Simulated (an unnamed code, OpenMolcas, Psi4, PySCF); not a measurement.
# What PBE and full CI cost for SnTe

SnTe has 2 atoms, and is taken here with a charge of −1 and with spin multiplicity 2. A run at the full CI/STO-3G level (54 basis functions) took 6.9 s in the unnamed code, on 1 thread of an AMD EPYC 9R14 (Zen 4).

Neighbour distances: Sn–Te 2.52 Å. Single points, computed with the unnamed code. Settings: unrestricted.

| Method | Basis | Energy (hartree) | Correlation energy (hartree) | Wall time | Hardware | Notes |
| --- | --- | --- | --- | --- | --- | --- |
| BLYP | STO-3G (54 functions) | −12514.18230 | – | 5.7 s | 1 thread, AMD EPYC 9R14 (Zen 4) |  |
| PBE | STO-3G (54 functions) | −12513.24025 | – | 4.5 s | 1 thread, AMD EPYC 9R14 (Zen 4) |  |
| r²SCAN | STO-3G (54 functions) | −12514.84589 | – | 15 s | 1 thread, AMD EPYC 9R14 (Zen 4) |  |
| HF | STO-3G (54 functions) | −12510.32643 | – | 3.9 s | 1 thread, AMD EPYC 9R14 (Zen 4) |  |
| HSE06 | STO-3G (54 functions) | −12513.97007 | – | 6.3 s | 1 thread, AMD EPYC 9R14 (Zen 4) |  |
| PBE0 | STO-3G (54 functions) | −12513.92475 | – | 6.0 s | 1 thread, AMD EPYC 9R14 (Zen 4) |  |
| ωB97M-V | STO-3G (54 functions) | −12514.69167 | – | 29 s | 1 thread, AMD EPYC 9R14 (Zen 4) |  |
| B2PLYP | STO-3G (54 functions) | −12513.49742 | – | 5.1 s | 1 thread, AMD EPYC 9R14 (Zen 4) | 36 frozen orbitals |
| MP2 | STO-3G (54 functions) | −12510.35324 | −0.02681 | 6.0 s | 1 thread, AMD EPYC 9R14 (Zen 4) | 36 frozen orbitals |
| CCSD(T) | STO-3G (54 functions) | −12510.36428 | −0.03785 | 6.6 s | 1 thread, AMD EPYC 9R14 (Zen 4) | 36 frozen orbitals |
| CCSD(T) | def2-TZVPPD (115 functions) | −481.19309 | −0.75044 | 93 s | 1 thread, Arm Neoverse V1 | 8 frozen orbitals; core potential |
| CCSDT | STO-3G (54 functions) | −12510.36496 | −0.03853 | 7.8 s | 1 thread, AMD EPYC 9R14 (Zen 4) | 36 frozen orbitals |
| CCSDT(Q) | STO-3G (54 functions) | −12510.36498 | −0.03854 | 12 s | 1 thread, AMD EPYC 9R14 (Zen 4) | 36 frozen orbitals |
| full CI | STO-3G (54 functions) | −12510.36488 | – | 6.9 s | 1 thread, AMD EPYC 9R14 (Zen 4) | 36 frozen orbitals |

No ratio to PBE/STO-3G is drawn for the higher levels, because of different hardware or settings or searches for a lower state. CCSDT(Q)/STO-3G lies 0.70 millihartree below CCSD(T)/STO-3G.

The geometry is the same as above. Single points, computed with Psi4 1.11. Settings: def2-TZVPPD (115 functions); unrestricted; core potential. Hardware for each run: 1 thread of an AMD EPYC 7R43 (Zen 3).

| Method | Energy (hartree) | Correlation energy (hartree) | Notes |
| --- | --- | --- | --- |
| PBE | −482.41468 | – | also forces |
| M06-L | −482.73566 | – | also forces |
| HF | −480.44264 | – | also forces |
| PBE0 | −482.43903 | – | also forces |
| DSD-PBEP86 | −481.75228 | – | 8 frozen orbitals; density fitting for correlation |
| MP2 | −481.20445 | −0.76181 | 8 frozen orbitals |
| MP3 | −481.15706 | −0.71442 | 8 frozen orbitals |

The highest filled level lies above zero in at least one run, where the extra charge is then held only by the finite basis.

The geometry is the same as above. Single points, computed with PySCF 2.14.0. Settings: def2-TZVPPD (115 functions); unrestricted; core potential. Each one ran with 1 thread of an Arm Neoverse V1.

| Method | Energy (hartree) | Notes |
| --- | --- | --- |
| PBE | −482.41469 |  |
| r²SCAN | −482.60800 |  |
| B3LYP | −482.58555 |  |
| B2PLYP | −482.03853 | 8 frozen orbitals |

The highest filled level lies above zero in at least one run, where the extra charge is then held only by the finite basis.

The geometry is the same as above. Single points, computed with OpenMolcas 26.06. Settings: def2-TZVPPD (115 functions); unrestricted; core potential. Hardware for each run: 1 thread of an Arm Neoverse V2.

| Method | Energy (hartree) |
| --- | --- |
| PBE | −482.41469 |
| r²SCAN | −482.60800 |
| HF | −480.44264 |
| PBE0 | −482.43904 |

The highest filled level lies above zero in at least one run, where the extra charge is then held only by the finite basis.

The full CI/STO-3G run was launched with `dft run job.yaml --threads 1 --pin off --max-ram 3480MiB --events-out events.jsonl --progress --plain --runs-dir runs`.

Each time is the wall time of a single run on a shared host, where other jobs can slow it. The times of the unnamed code are those of a development build of December 2026. Unless noted, its times include a search for a lower state from other starts. The results hold for the settings shown, and need not be converged.
